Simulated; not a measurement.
Timings for GaBH2OF: r²SCAN, CCSD(T) and more

GaBH2OF (SMILES O[B](F)[GaH+]) has 6 atoms, and is taken here with a charge of +1 and with spin multiplicity 1. A run at the CCSD(T)/def2-TZVP level (153 basis functions) needed 56 s, on 1 thread of an Intel Xeon Platinum 8259CL (Cascade Lake). Every run below took under a minute.

Neighbour distances include: Ga–B 2.19 Å, B–F 1.30 Å, B–O 1.28 Å, Ga–H 1.63 Å. Single points, run with an electronic-structure code. Hardware for each run: 1 thread of an Intel Xeon Platinum 8259CL (Cascade Lake).

Method     Basis                    Energy (hartree)  HOMO–LUMO gap (eV)  Wall time  Notes
r²SCAN-D4  def2-SVP (84 functions)  −2125.27844       4.65                2.3 s      no search from other starts
HF         STO-3G (35 functions)    −2098.16641       –                   0.63 s

No ratio is drawn from the two times, since the runs differ in settings.

Another geometry was used too. Neighbour distances include: Ga–B 2.14 Å, B–F 1.31 Å, B–O 1.32 Å, Ga–H 1.55 Å. Single point, run with an electronic-structure code. Settings: def2-TZVP (153 functions). CCSD(T) (12 frozen orbitals) took 56 s on 1 thread of an Intel Xeon Platinum 8259CL (Cascade Lake). Result: energy −2124.13809 hartree, correlation energy −0.80233 hartree.

The CCSD(T)/def2-TZVP run was launched with:
    dft run input.yaml --threads 1 --pin off --max-ram 2610MiB --events-out events.jsonl --progress --plain --runs-dir runs

Times are wall-clock times, each measured once on a shared host, where other jobs can slow it. The times of the program are those of a development build of December 2026. Unless noted, its times include a search for a lower state from other starts. Results belong to these settings; their convergence is not shown here.
